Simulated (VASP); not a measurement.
# Timings for B33N31: PBEsol and HSE06

The system is a supercell of composition B33N31 with a charge of +2 per cell. A run at the HSE06 level (64 atoms, 1×1×1 shifted k mesh) needed 6.7 min in VASP, with 1 MPI rank on an Intel Xeon 6975P-C (Granite Rapids).

Cell: 64 atoms, edges of 7.212 Å, angles of 90°, 5.86 Å³ per atom. Single points with forces and stress, run with VASP 6.6.1. Settings: plane waves to 520 eV with PAW (B, N); a 1×1×1 shifted k mesh; no spin polarisation; symmetry off. Each one ran with 1 MPI rank on an Intel Xeon 6975P-C (Granite Rapids).

| Method | Largest force (eV/Å) | Wall time | Notes |
| --- | --- | --- | --- |
| PBEsol | 0.051 | 84 s |  |
| HSE06 | 0.786 | 6.7 min | PRECFOCK = Fast; also fields on a grid |

No cost ratio is given, since the runs differ in settings. The time of HSE06 includes a first step with PBE, which took 1.7 min.

Each step of the HSE06 run was launched with `mpirun -np 1 vasp_std > vasp.out`.

Times are wall-clock times, each measured once on a shared host, where other jobs can slow it. The 1×1×1 mesh is coarse, and a denser one would cost more. The results hold for the settings shown, and need not be converged.
